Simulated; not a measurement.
Timings for C23H26F6INO4S2: PBE, PBE-QIDH and more

C23H26F6INO4S2 (SMILES CC(C)(C)c1ccc([I+]c2ccc(C(C)(C)C)cc2)cc1.O=S1(=O)[N-]S(=O)(=O)C(F)(F)C(F)(F)C1(F)F) has 63 atoms, and is taken here as neutral and with spin multiplicity 1. A run at the PBE-QIDH/def2-SVP level (668 basis functions) needed 13 s, on one NVIDIA H100 GPU and 2 threads of an AMD EPYC 7R13 (Zen 3), building on an earlier run. Every run below took under a minute.

Neighbour distances include: C–I 2.13 to 2.14 Å, S–O 1.48 Å, N–S 1.63 Å, C–S 1.90 Å. No bond of normal length joins C20H26I and C3F6NO4S2, which come within 2.52 Å. Single points, run with an electronic-structure code. Settings: no search from other starts. Each one ran with one NVIDIA H100 GPU and 2 threads of an AMD EPYC 7R13 (Zen 3).

Method      Basis                     Energy (hartree)  HOMO–LUMO gap (eV)  Dipole (D)  Wall time  Notes
PBE-D4      def2-SVP (668 functions)  −2936.73086       2.47                –           11 s       density fitting; core potential; started from an earlier run
B97M-V      def2-SVP (668 functions)  −2938.50909       3.23                –           18 s       density fitting; core potential; started from an earlier run
r²SCAN-D4   def2-SVP (668 functions)  −2938.20497       3.02                8.77        17 s       density fitting; core potential; started from an earlier run; also forces
HF          STO-3G (241 functions)    −9448.92800       10.65               –           8.0 s
PBE0-D4     def2-SVP (668 functions)  −2936.86856       4.86                9.02        16 s       density fitting; core potential; started from an earlier run; also forces
r²SCANh-D4  def2-SVP (668 functions)  −2938.08526       3.89                –           16 s       density fitting; core potential; started from an earlier run
PBE-QIDH    def2-SVP (668 functions)  −2935.53332       –                   –           13 s       48 frozen orbitals; density fitting; core potential; started from an earlier run

No ratio to PBE-D4/def2-SVP is drawn for the higher levels, because of different settings or a start from an earlier run.

The PBE-QIDH/def2-SVP run was launched with:
    dft run in.yaml --threads 2 --pin off --events-out ev --progress --plain --max-ram 32768MiB --backend cuda --devices 0, --max-vram 18GiB

Times are wall-clock times, each measured once on a shared host, where other jobs can slow it. Other jobs may have used the GPU too. The program was a development build of December 2026, and later builds may differ in speed. Results belong to these settings; their convergence is not shown here.
